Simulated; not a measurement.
# How long does CCSD(T) take for CrCl3?

CrCl3 has 4 atoms, and is taken here with a charge of +1 and with spin multiplicity 3, which need not be its ground state. A run at the CCSD(T)/def2-TZVP level (156 basis functions) needed 4.9 min, on 2 threads of an AMD EPYC 7R43 (Zen 3), building on an earlier run.

Neighbour distances: Cr–Cl 2.14 Å. Single points, computed with an electronic-structure code. Settings: def2-TZVP (156 functions); unrestricted; no search from other starts; started from an earlier run. Each run used 2 threads of an AMD EPYC 7R43 (Zen 3).

| Method | Energy (hartree) | Correlation energy (hartree) | Wall time | Notes |
| --- | --- | --- | --- | --- |
| LDA | −2418.22064 | – | 6.5 s |  |
| PBE-D4 | −2424.14097 | – | 15 s |  |
| r²SCAN-D4 | −2424.79670 | – | 38 s |  |
| BHLYP-D4 | −2424.80460 | – | 23 s |  |
| PBE0-D4 | −2424.20989 | – | 40 s |  |
| ωB97X-V | −2424.50146 | – | 73 s |  |
| PBE-QIDH | −2423.75610 | – | 26 s | 20 frozen orbitals |
| CCSD(T) | −2422.59748 | −1.00807 | 4.9 min | 20 frozen orbitals |

No ratio to PBE-D4 is drawn for the higher levels, because of different settings or a start from an earlier run. ⟨S²⟩ of the unrestricted determinant reaches 3.80, against 2.00 for a pure spin state. The T1 diagnostic reaches 0.080, so coupled cluster is less dependable here than usual.

The CCSD(T) run was launched with `dft run in.yaml --threads 2 --pin off --events-out ev --progress --plain --max-ram 4352MiB`.

Each time is the wall time of a single run on a shared host, where other jobs can slow it. The program was a development build of December 2026, and later builds may differ in speed. The results hold for the settings shown, and need not be converged.
